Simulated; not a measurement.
# How long does r²SCAN take for BSnSiH2O?

BSnSiH2O (SMILES B1[O][SnH]=[Si]1) has 6 atoms, and is taken here as neutral and with spin multiplicity 2. A run at the r²SCAN-D4/def2-SVP level (82 basis functions) finished in 8.4 s, on 1 thread of an Arm Neoverse V2.

Neighbour distances include: Sn–Si 2.62 Å, Sn–O 2.31 Å, B–Si 2.00 Å, B–O 1.28 Å. Single points, computed with an electronic-structure code. Settings: unrestricted. Each one ran with 1 thread of an Arm Neoverse V2.
- r²SCAN-D4 (def2-SVP, 82 functions; no search from other starts; core potential): 8.4 s; energy −604.85351 hartree
- HF (STO-3G, 48 functions): 6.9 s; energy −6348.19810 hartree

No ratio is drawn from the two times, since the runs differ in settings.

The r²SCAN-D4/def2-SVP run was launched with `dft run input.yaml --threads 1 --pin off --max-ram 2610MiB --events-out events.jsonl --progress --plain --runs-dir runs`.

Times are wall-clock times, each measured once on a shared host, where other jobs can slow it. The times of the program are those of a development build of December 2026. Unless noted, its times include a search for a lower state from other starts. The results hold for the settings shown, and need not be converged.
